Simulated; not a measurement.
# The cost of calculations on CH4BNS

CH4BNS has 8 atoms, and is taken here as neutral and with spin multiplicity 1. A run at the CCSD(T)/def2-TZVPP level (191 basis functions) took 69 s, on 2 threads of an Intel Xeon Platinum 8259CL (Cascade Lake).

Neighbour distances include: C–S 1.72 Å, C–N 1.34 Å, B–N 1.38 Å, S–H 1.36 Å. Single points, computed with an electronic-structure code. Settings: def2-TZVPP (191 functions). Hardware for each run: 2 threads of an Intel Xeon Platinum 8259CL (Cascade Lake).

| Method | Energy (hartree) | Correlation energy (hartree) | HOMO–LUMO gap (eV) | Wall time | Notes |
| --- | --- | --- | --- | --- | --- |
| PBE-D4 | −517.92691 | – | – | 4.0 s |  |
| r²SCAN-D4 | −518.14821 | – | – | 5.5 s |  |
| B3LYP-D4 | −518.28131 | – | – | 4.2 s |  |
| PBE0-D4 | −517.95971 | – | 3.06 | 4.4 s |  |
| ωB97M-V | −518.16008 | – | – | 12 s |  |
| CCSD(T) | −517.50436 | −0.73365 | – | 69 s | 8 frozen orbitals |

With matching settings and hardware, r²SCAN-D4 took about 1.4 times as long as PBE-D4, ωB97M-V about 2.9 times and CCSD(T) about 17 times.

The CCSD(T) run was launched with `dft run in.yaml --threads 2 --pin off --events-out ev --progress --plain --max-ram 4352MiB`.

Times are wall-clock times, each measured once on a shared host, where other jobs can slow it. The times of the program are those of a development build of December 2026. Unless noted, its times include a search for a lower state from other starts. The results hold for the settings shown, and need not be converged.
